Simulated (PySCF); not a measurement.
# Timings for C7H9Cl: LDA, PBE0 and more

C7H9Cl (SMILES CC1C2CC3C2C13Cl) has 17 atoms, and is taken here as neutral and with spin multiplicity 1. An NMR calculation at the PBE0/6-31++G** level (202 basis functions) took 35 s in PySCF, on 1 thread of an Arm Neoverse V1.

Neighbour distances: C–Cl 1.74 Å, C–C 1.50 to 1.56 Å, C–H 1.07 to 1.09 Å. NMR calculations with field gradients, run with PySCF 2.14.0 (with in-house routines). Settings: density fitting. Hardware for each run: 1 thread of an Arm Neoverse V1.
- LDA (pcSseg-1, 188 functions; continuum solvent, methanol): 19 s; mean C shielding 139.5 ppm, mean H shielding 29.11 ppm, HOMO–LUMO gap 6.13 eV
- BLYP (pcSseg-1, 188 functions): 43 s; mean C shielding 134.2 ppm, mean H shielding 29.78 ppm, HOMO–LUMO gap 6.17 eV
- PBE0 (6-31++G**, 202 functions): 35 s; mean C shielding 158.5 ppm, mean H shielding 29.77 ppm, HOMO–LUMO gap 7.19 eV

No ratio to LDA/pcSseg-1 is drawn for PBE0/6-31++G**, since the runs differ in settings.

Times are wall-clock times, each measured once on a host shared with other jobs, which makes it rough. The results hold for the settings shown, and need not be converged.
